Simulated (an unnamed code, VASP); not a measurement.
# What HSE06 cost for K8Br8

The system is a slab of composition K8Br8. A run at the HSE06 level (16 atoms, 4×4×1 k mesh) took 12 s in the unnamed code, on one NVIDIA GB200 GPU and 8 threads of an Arm Neoverse V2.

Cell: 16 atoms, edges of 4.632, 4.632 and 35.925 Å, angles of 90°. Single point with forces, populations and analysis of states, computed with the unnamed code. Settings: plane waves to 420 eV with PAW; a 4×4×1 k mesh; no spin polarisation. HSE06 took 12 s on one NVIDIA GB200 GPU and 8 threads of an Arm Neoverse V2. Result: gap 5.60 eV, largest force 0.068 eV/Å.

The cell is the same as above. Single point with forces and stress, computed with VASP 6.6.1. Settings: plane waves to 520 eV with PAW (Br, K_sv); a 6×6×1 k mesh; no spin polarisation; PBEsol. Result: gap 4.35 eV, largest force 0.019 eV/Å.

The HSE06 run was launched with `dft run in.yaml --threads 8 --pin off --max-ram 118750MiB --runs-dir r --events-out ev --progress --plain --backend cuda --devices 0, --max-vram 170GiB`.

Each time is the wall time of a single run on a shared host, where other jobs can slow it. Other jobs may have used the GPU too. The unnamed code was a development build of December 2026, and later builds may differ in speed. Gaps lie between the cell's highest filled and lowest empty level on the k mesh. Results belong to these settings; their convergence is not shown here.
